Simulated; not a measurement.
# GaSiNH5O at 2 levels of theory: results, times and hardware

GaSiNH5O (SMILES [NH2][Ga][O][SiH3]) has 9 atoms, and is taken here as neutral and with spin multiplicity 4, which need not be its ground state. A run at the B3LYP/6-31G* level (94 basis functions) finished in 32 s, on 1 thread of an Arm Neoverse V1. Every run below took under a minute.

Neighbour distances include: Ga–O 1.80 Å, Ga–N 1.84 Å, Si–O 1.63 Å, Si–H 1.49 Å. Single points, run with an electronic-structure code. Settings: unrestricted. Hardware for each run: 1 thread of an Arm Neoverse V1.

| Method | Basis | Energy (hartree) | Wall time |
| --- | --- | --- | --- |
| HF | STO-3G (42 functions) | −2317.05653 | 4.8 s |
| B3LYP | 6-31G* (94 functions) | −2346.95858 | 32 s |

No ratio is drawn from the two times, since the runs differ in settings.

The B3LYP/6-31G* run was launched with `dft run in.yaml --threads 1 --pin off --max-ram 2610MiB --events-out events.jsonl --progress --plain --runs-dir runs`.

Each time is the wall time of a single run on a shared host, where other jobs can slow it. The program was a development build of December 2026, and later builds may differ in speed. Unless noted, its times include a search for a lower state from other starts. Results belong to these settings; their convergence is not shown here.
